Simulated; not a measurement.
# The cost of calculations on C3H2P

C3H2P (SMILES C#C.[C-]#P) has 6 atoms, and is taken here with a charge of −1 and with spin multiplicity 1. A run at the r²SCAN-D4/def2-SVPD level (100 basis functions) finished in 3.6 s, on 1 thread of an Intel Xeon at 2.5 GHz (Skylake/Cascade Lake). Every run below took under ten seconds.

Neighbour distances: C–P 1.58 Å, C–C 1.20 Å, C–H 1.05 to 1.09 Å. No bond of normal length joins CP and C2H2, which come within 1.84 Å. Single points, computed with an electronic-structure code. Hardware for each run: 1 thread of an Intel Xeon at 2.5 GHz (Skylake/Cascade Lake).
- r²SCAN-D4 (def2-SVPD, 100 functions; no search from other starts): 3.6 s; energy −456.44085 hartree
- HF (STO-3G, 26 functions): 0.31 s; energy −449.86448 hartree

No cost ratio is given, since the runs differ in settings.

The r²SCAN-D4/def2-SVPD run was launched with `dft run input.yaml --threads 1 --pin off --max-ram 2610MiB --events-out events.jsonl --progress --plain --runs-dir runs`.

Times are wall-clock times, each measured once on a shared host, where other jobs can slow it. The times of the program are those of a development build of December 2026. Unless noted, its times include a search for a lower state from other starts. The results hold for the settings shown, and need not be converged.
